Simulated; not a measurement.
What PBE and CCSD(T) cost for PNHO

PNHO has 4 atoms, and is taken here as neutral and with spin multiplicity 2. A run at the CCSD(T)/def2-QZVPP level (214 basis functions) finished in 62 s, on 4 threads of an Arm Neoverse V2. Every run below took under five minutes.

Neighbour distances: P–O 1.47 Å, P–N 1.55 Å, N–H 1.02 Å. Single points, computed with an electronic-structure code. Settings: unrestricted.

Method   Basis                       Energy (hartree)  Correlation energy (hartree)  Wall time  Hardware                                            Notes
BLYP     def2-QZVPP (214 functions)  −471.98731        –                             5.5 s      1 thread, Arm Neoverse V2
PBE      def2-QZVPP (214 functions)  −471.70517        –                             5.5 s      1 thread, Arm Neoverse V2
B97M-V   def2-QZVPP (214 functions)  −471.86740        –                             22 s       1 thread, Arm Neoverse V2
r²SCAN   def2-QZVPP (214 functions)  −471.90525        –                             12 s       1 thread, Arm Neoverse V2
HF       def2-QZVPP (214 functions)  −470.68312        –                             21 s       1 thread, Arm Neoverse V2
B3LYP    def2-QZVPP (214 functions)  −472.01041        –                             8.5 s      1 thread, Arm Neoverse V2
PBE0     def2-QZVPP (214 functions)  −471.71603        –                             8.5 s      1 thread, Arm Neoverse V2
ωB97M-V  def2-QZVPP (214 functions)  −471.93031        –                             25 s       1 thread, Arm Neoverse V2
B2PLYP   def2-QZVPP (214 functions)  −471.79658        –                             19 s       1 thread, Arm Neoverse V2                           7 frozen orbitals
CCSD(T)  def2-TZVPP (118 functions)  −471.27679        −0.61131                      16 s       1 × NVIDIA H100 + 2 threads, AMD EPYC 7R13 (Zen 3)  7 frozen orbitals
CCSD(T)  def2-QZVPP (214 functions)  −471.33619        −0.65306                      62 s       4 threads, Arm Neoverse V2                          7 frozen orbitals

No ratio to PBE/def2-QZVPP is drawn for the higher levels, because of different hardware or settings or searches for a lower state.

The CCSD(T)/def2-QZVPP run was launched with:
    dft run in.yaml --threads 4 --pin off --events-out ev --progress --plain --max-ram 9574MiB

Each time is the wall time of a single run on a host shared with other jobs, which makes it rough. Other jobs may have used the GPU too. The times of the program are those of a development build of December 2026. Unless noted, its times include a search for a lower state from other starts. Results belong to these settings; their convergence is not shown here.
